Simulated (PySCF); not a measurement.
# What PW91 and PBE0 cost for C7H7FO

C7H7FO (SMILES C=C(C)c1ccc(F)o1) has 16 atoms, and is taken here as neutral and with spin multiplicity 1. An NMR calculation at the PBE0/pcSseg-1 level (188 basis functions) needed 20 s in PySCF, on 1 thread of an AMD EPYC 9R14 (Zen 4). Every run below took under a minute.

Neighbour distances: C–F 1.33 Å, C–O 1.33 to 1.36 Å, C–C 1.33 to 1.50 Å, C–H 1.07 to 1.09 Å. NMR calculations with field gradients, computed with PySCF 2.14.0 (with in-house routines). Settings: density fitting. Each run used 1 thread of an AMD EPYC 9R14 (Zen 4).

| Method | Basis | Mean C shielding (ppm) | Mean H shielding (ppm) | HOMO–LUMO gap (eV) | Wall time | Notes |
| --- | --- | --- | --- | --- | --- | --- |
| PW91 | 6-31++G** (204 functions) | 89.1 | 27.70 | 3.42 | 47 s | also a triplet excitation |
| PBE0 | pcSseg-1 (188 functions) | 72.6 | 27.53 | 5.33 | 20 s |  |

No cost ratio is given, since the runs differ in settings.

Each time is the wall time of a single run on a host shared with other jobs, which makes it rough. Results belong to these settings; their convergence is not shown here.
